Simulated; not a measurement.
# The cost of calculations on Hf2B2

Hf2B2 has 4 atoms, and is taken here with a charge of −1 and with spin multiplicity 2. A run at the PBE0-D4/def2-TZVPD level (160 basis functions) took 14 s, on 4 threads of an Arm Neoverse V1, building on an earlier run.

Neighbour distances: Hf–Hf 2.54 Å, Hf–B 2.24 to 2.25 Å, B–B 1.61 Å. Single points, computed with an electronic-structure code. Settings: def2-TZVPD (160 functions); unrestricted; no search from other starts; core potential; started from an earlier run. Hardware for each run: 4 threads of an Arm Neoverse V1.

| Method | Energy (hartree) | Wall time |
| --- | --- | --- |
| PBE-D4 | −145.51939 | 17 s |
| r²SCAN-D4 | −145.54088 | 66 s |
| PBE0-D4 | −145.43185 | 14 s |

No ratio to PBE-D4 is drawn for r²SCAN-D4 or PBE0-D4, because of a start from an earlier run. The highest filled level lies above zero in at least one run, where the extra charge is then held only by the finite basis. ⟨S²⟩ of the unrestricted determinant reaches 1.59, against 0.75 for a pure spin state.

The PBE0-D4 run was launched with `dft run in.yaml --threads 4 --pin off --events-out ev --progress --plain --max-ram 3916MiB`.

Each time is the wall time of a single run on a host shared with other jobs, which makes it rough. The times of the program are those of a development build of December 2026. The results hold for the settings shown, and need not be converged.
